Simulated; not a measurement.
# The cost of calculations on As2H2

As2H2 has 4 atoms, and is taken here with a charge of +1 and with spin multiplicity 2. A run at the CCSDTQ/cc-pVDZ level (64 basis functions) took 75 s, on one NVIDIA H100 GPU and 2 threads of an AMD EPYC 7R13 (Zen 3). Every run below took under five minutes.

Neighbour distances: As–As 2.15 Å, As–H 1.51 Å. Single points, run with an electronic-structure code. Settings: cc-pVDZ (64 functions).

| Method | Energy (hartree) | Correlation energy (hartree) | Wall time | Hardware | Notes |
| --- | --- | --- | --- | --- | --- |
| PBE | −4471.88057 | – | 2.2 s | 1 thread, AMD EPYC 7R13 (Zen 3) | unrestricted |
| r²SCAN | −4472.52901 | – | 5.0 s | 1 thread, AMD EPYC 7R13 (Zen 3) | unrestricted |
| HF | −4469.20429 | – | 4.5 s | 1 thread, AMD EPYC 7R13 (Zen 3) | unrestricted |
| B3LYP | −4472.63552 | – | 3.3 s | 1 thread, AMD EPYC 7R13 (Zen 3) | unrestricted |
| PBE0 | −4472.00700 | – | 3.7 s | 1 thread, AMD EPYC 7R13 (Zen 3) | unrestricted |
| ωB97M-V | −4472.29268 | – | 15 s | 1 thread, AMD EPYC 7R13 (Zen 3) | unrestricted |
| B2PLYP | −4471.70768 | – | 4.9 s | 1 thread, AMD EPYC 7R13 (Zen 3) | 28 frozen orbitals; unrestricted |
| RPA@PBE | −4469.51237 | −0.35449 | 2.9 s | 1 thread, AMD EPYC 7R13 (Zen 3) | 28 frozen orbitals; unrestricted |
| CCSD(T) | −4469.42260 | −0.23145 | 22 s | 1 thread, AMD EPYC 7R13 (Zen 3) | 28 frozen orbitals; unrestricted |
| CCSDT(Q) | −4469.42592 | −0.23477 | 41 s | 1 thread, AMD EPYC 7R13 (Zen 3) | 28 frozen orbitals; unrestricted |
| CCSDTQ | −4469.42590 | −0.23851 | 75 s | 1 × NVIDIA H100 + 2 threads, AMD EPYC 7R13 (Zen 3) | 28 frozen orbitals; restricted open-shell |

No ratio to PBE is drawn for the higher levels, because of different hardware or settings or searches for a lower state. Some correlated runs don't start from the lowest Hartree–Fock determinant. ⟨S²⟩ of the unrestricted determinant reaches 1.31, against 0.75 for a pure spin state. CCSDT(Q) lies 3.32 millihartree below CCSD(T). The T1 diagnostic reaches 0.093, so coupled cluster is less dependable here than usual.

The CCSDTQ run was launched with `dft run in.yaml --threads 2 --pin off --events-out ev --progress --plain --max-ram 15360MiB --backend cuda --devices 0, --max-vram 18GiB`.

Each time is the wall time of a single run on a shared host, where other jobs can slow it. Other jobs may have used the GPU too. The times of the program are those of a development build of December 2026. Unless noted, its times include a search for a lower state from other starts. The results hold for the settings shown, and need not be converged.
